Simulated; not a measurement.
# The cost of calculations on RbLiBr2

The system is a crystal of composition RbLiBr2. A run at the G₀W₀@PBE level (4 atoms, 4×4×4 k mesh) needed 9.6 min, on 2 threads of an Arm Neoverse V1.

Cell: 4 atoms, space group R-3m, edges of 7.895 Å, angles of 31.6°, 29.91 Å³ per atom. Single points, run with an electronic-structure code. Settings: no spin polarisation.

| Method | Basis | k mesh | Gap (eV) | Pressure (GPa) | Largest force (eV/Å) | Wall time | Hardware | Notes |
| --- | --- | --- | --- | --- | --- | --- | --- | --- |
| PBE | PAW, 420 eV | 8×8×8 | 4.17 | 0.5 | 0.034 | 6.8 s | 2 threads, Arm Neoverse V1 | also forces, stress and bands on a path |
| r²SCAN | PAW, 500 eV | 6×6×6 | 4.81 | 0.0 | 0.001 | 6.4 s | 2 threads, Arm Neoverse V1 | also forces and stress |
| HSE06 | PAW, 420 eV | 4×4×4 | 5.32 | 0.2 | 0.016 | 39 s | 4 threads, Arm Neoverse V2 | also forces, stress and bands on a path |
| G₀W₀@HSE06 | PAW, 420 eV | 4×4×4 | 6.95 | – | – | 24 min | 2 threads, Arm Neoverse V1 | 450 empty bands; screening to 140 eV; contour deformation |
| G₀W₀@PBE | PAW, 420 eV | 4×4×4 | 6.40 | – | – | 9.6 min | 2 threads, Arm Neoverse V1 | 450 empty bands; screening to 140 eV; contour deformation |

No ratio to PBE is drawn for the higher levels, since the runs differ in hardware or settings. The 6.95 eV of G₀W₀@HSE06 is a quasiparticle gap; its starting point has 5.32 eV.

Starting cell: 4 atoms, space group R-3m, edges of 7.924 Å, angles of 31.9°, 30.77 Å³ per atom. Relaxation of cell and atoms, computed with an electronic-structure code. Settings: plane waves to 500 eV with PAW; a 6×6×6 k mesh; no spin polarisation. r²SCAN took 31 s on 2 threads of an Arm Neoverse V1. Result: relaxed volume 29.91 Å³/atom, gap 4.81 eV.

The G₀W₀@PBE run was launched with `dft run input.yaml --threads 2 --pin off --max-ram 3686MiB --backend cpu --events-out ev --progress --plain --runs-dir out`.

Times are wall-clock times, each measured once on a shared host, where other jobs can slow it. The program was a development build of December 2026, and later builds may differ in speed. Gaps are read on the k mesh, which can miss the band edges. Results belong to these settings; their convergence is not shown here.
